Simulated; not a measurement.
# BeAlBSiH4: results and run times by method

BeAlBSiH4 has 8 atoms, and is taken here as neutral and with spin multiplicity 1. A run at the r²SCAN-D4/def2-SVP level (79 basis functions) finished in 2.3 s, on 1 thread of an Arm Neoverse V2. Every run below took under ten seconds.

Neighbour distances include: Al–Si 2.41 Å, B–Si 2.02 Å, Al–B 2.13 Å, Be–Al 2.40 Å. Single points, run with an electronic-structure code. Hardware for each run: 1 thread of an Arm Neoverse V2.

| Method | Basis | Energy (hartree) | Wall time | Notes |
| --- | --- | --- | --- | --- |
| r²SCAN-D4 | def2-SVP (79 functions) | −573.52982 | 2.3 s | no search from other starts |
| HF | STO-3G (32 functions) | −565.60025 | 0.15 s |  |

No ratio is drawn from the two times, since the runs differ in settings.

The r²SCAN-D4/def2-SVP run was launched with `dft run input.yaml --threads 1 --pin off --max-ram 2610MiB --events-out events.jsonl --progress --plain --runs-dir runs`.

Times are wall-clock times, each measured once on a host shared with other jobs, which makes it rough. The program was a development build of December 2026, and later builds may differ in speed. Unless noted, its times include a search for a lower state from other starts. Results belong to these settings; their convergence is not shown here.
